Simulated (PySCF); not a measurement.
# C4H8O2 at 9 levels of theory: results, times and hardware

C4H8O2 has 14 atoms, and is taken here as neutral and with spin multiplicity 1. A run at the CCSD(T)/def2-SVP level (124 basis functions) took 72 s in PySCF, on 2 threads of an Intel Xeon 6975P-C (Granite Rapids). Every run below took under five minutes.

Neighbour distances: C–O 1.26 to 1.27 Å, C–C 1.40 to 1.50 Å, C–H 1.08 to 1.09 Å. No bond of normal length joins C2H3O2, C2H4 and H, which come within 1.25 Å. The geometry comes from a search for a transition state. Single points, computed with PySCF 2.14.0. Settings: density fitting. Hardware for each run: 2 threads of an Intel Xeon 6975P-C (Granite Rapids).

| Method | Basis | Energy (hartree) | Correlation energy (hartree) | HOMO–LUMO gap (eV) | Dipole (D) | Wall time | Notes |
| --- | --- | --- | --- | --- | --- | --- | --- |
| PBE-D4 | def2-TZVPP (298 functions) | −307.40143 | – | 3.74 | 0.81 | 21 s |  |
| SVWN5 | def2-TZVPP (298 functions) | −305.23446 | – | 3.73 | 0.80 | 16 s |  |
| r²SCAN-D4 | def2-TZVPP (298 functions) | −307.59192 | – | 4.17 | 0.88 | 36 s |  |
| B3LYP-D4 | def2-TZVPP (298 functions) | −307.77759 | – | 5.48 | 0.94 | 15 s |  |
| PBE0-D4 | def2-TZVPP (298 functions) | −307.40726 | – | 5.94 | 0.94 | 17 s |  |
| ωB97M-V | def2-TZVPP (298 functions) | −307.62277 | – | 10.26 | 1.00 | 92 s |  |
| B2PLYP | def2-TZVPP (298 functions) | −307.50779 | – | – | – | 15 s | 6 frozen orbitals |
| MP2 | def2-TZVPP (298 functions) | −307.05664 | −1.16279 | – | – | 3.6 s | 6 frozen orbitals |
| CCSD(T) | def2-SVP (124 functions) | −306.55458 | −1.01835 | – | – | 72 s | 6 frozen orbitals |

On like hardware and at like settings, ωB97M-V/def2-TZVPP took about 4.3 times as long as PBE-D4/def2-TZVPP, B2PLYP/def2-TZVPP about 0.70 times and MP2/def2-TZVPP about 0.17 times. A ratio under one can come from fewer iterations or a quieter host. No ratio to PBE-D4/def2-TZVPP is drawn for CCSD(T)/def2-SVP, since the runs differ in settings.

The CCSD(T)/def2-SVP run was launched with `python input.py`.

Each time is the wall time of a single run on a shared host, where other jobs can slow it. The results hold for the settings shown, and need not be converged.
